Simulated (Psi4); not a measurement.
# How long does MP3 take for CHClI?

CHClI has 4 atoms, and is taken here with a charge of +1 and with spin multiplicity 1. A run at the MP3/def2-SVP level (63 basis functions) took 4.2 s in Psi4, on 1 thread of an Intel Xeon Platinum 8375C (Ice Lake). Every run below took under a minute.

Neighbour distances: C–I 2.04 Å, C–Cl 1.69 Å, C–H 1.08 Å. Single points, computed with Psi4 1.11. Settings: def2-SVP (63 functions); core potential. Hardware for each run: 1 thread of an Intel Xeon Platinum 8375C (Ice Lake).
- CAM-B3LYP (also forces): 14 s; energy −796.04596 hartree, HOMO–LUMO gap 6.12 eV
- ωB97M-V: 49 s; energy −796.00058 hartree, HOMO–LUMO gap 7.98 eV
- ωB97X (also forces): 14 s; energy −796.08884 hartree, HOMO–LUMO gap 8.06 eV
- DSD-PBEP86 (10 frozen orbitals; density fitting for correlation): 8.1 s; energy −795.14372 hartree
- MP3 (10 frozen orbitals): 4.2 s; energy −794.45938 hartree, correlation energy −0.40230 hartree

No ratio to CAM-B3LYP is drawn for DSD-PBEP86 or MP3, since the runs differ in settings.

The MP3 run was launched with `psi4 input.inp input.out -n 1`.

Each time is the wall time of a single run on a shared host, where other jobs can slow it. Results belong to these settings; their convergence is not shown here.
